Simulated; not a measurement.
# The cost of calculations on C2H6Al2

C2H6Al2 has 10 atoms, and is taken here as neutral and with spin multiplicity 1. A run at the r²SCAN-D4/def2-SVP level (94 basis functions) needed 5.4 s, on 1 thread of an AMD EPYC (Zen 3). Every run below took under ten seconds.

Neighbour distances: Al–Al 2.70 Å, Al–C 1.91 to 2.01 Å, Al–H 1.56 to 1.62 Å, C–H 1.10 to 1.12 Å. Single points, run with an electronic-structure code. Hardware for each run: 1 thread of an AMD EPYC (Zen 3).
- r²SCAN-D4 (def2-SVP, 94 functions; no search from other starts): 5.4 s; energy −564.27081 hartree
- HF (STO-3G, 34 functions): 0.69 s; energy −556.16795 hartree

No ratio is drawn from the two times, since the runs differ in settings.

The r²SCAN-D4/def2-SVP run was launched with `dft run input.yaml --threads 1 --pin off --max-ram 2610MiB --events-out events.jsonl --progress --plain --runs-dir runs`.

Each time is the wall time of a single run on a host shared with other jobs, which makes it rough. The program was a development build of December 2026, and later builds may differ in speed. Unless noted, its times include a search for a lower state from other starts. Results belong to these settings; their convergence is not shown here.
